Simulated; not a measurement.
Timings for CNS: PBE, CCSDT(Q) and more

CNS has 3 atoms, and is taken here with a charge of +1 and with spin multiplicity 3, which need not be its ground state. A run at the CCSDT(Q)/cc-pVDZ level (46 basis functions) took 45 s, on 1 thread of an Arm Neoverse V1. Every run below took under a minute.

Neighbour distances: C–S 1.62 Å, C–N 1.17 Å. Single points, run with an electronic-structure code. Each run used 1 thread of an Arm Neoverse V1.

Method    Basis                   Energy (hartree)  Correlation energy (hartree)  Wall time  Notes
LDA       cc-pVDZ (46 functions)  −488.43273        –                             1.1 s      unrestricted
PBE       cc-pVDZ (46 functions)  −490.33490        –                             1.1 s      unrestricted
r²SCAN    cc-pVDZ (46 functions)  −490.52919        –                             2.7 s      unrestricted
HF        cc-pVDZ (46 functions)  −489.47391        –                             0.57 s     unrestricted
B3LYP     cc-pVDZ (46 functions)  −490.62254        –                             1.4 s      unrestricted
PBE0      cc-pVDZ (46 functions)  −490.35781        –                             1.5 s      unrestricted
ωB97M-V   cc-pVDZ (46 functions)  −490.55932        –                             7.0 s      unrestricted
B2PLYP    cc-pVDZ (46 functions)  −490.38513        –                             2.6 s      7 frozen orbitals; unrestricted
MP2       6-31G (31 functions)    −489.58161        −0.25094                      1.1 s      7 frozen orbitals; restricted open-shell; also forces
RPA@PBE   cc-pVDZ (46 functions)  −490.01064        −0.58640                      1.5 s      7 frozen orbitals; unrestricted
CCSD(T)   cc-pVDZ (46 functions)  −489.85858        −0.38467                      4.0 s      7 frozen orbitals; unrestricted
CCSDT(Q)  cc-pVDZ (46 functions)  −489.86253        −0.38863                      45 s       7 frozen orbitals; unrestricted

No ratio to PBE/cc-pVDZ is drawn for the higher levels, because of different settings or searches for a lower state. ⟨S²⟩ of the unrestricted determinant reaches 2.40, against 2.00 for a pure spin state. CCSDT(Q)/cc-pVDZ lies 3.95 millihartree below CCSD(T)/cc-pVDZ. The T1 diagnostic reaches 0.052, so coupled cluster is less dependable here than usual.

The CCSDT(Q)/cc-pVDZ run was launched with:
    dft run in.yaml --threads 1 --pin off --events-out ev --progress --plain --max-ram 2393MiB

Each time is the wall time of a single run on a shared host, where other jobs can slow it. The program was a development build of December 2026, and later builds may differ in speed. Unless noted, its times include a search for a lower state from other starts. The results hold for the settings shown, and need not be converged.
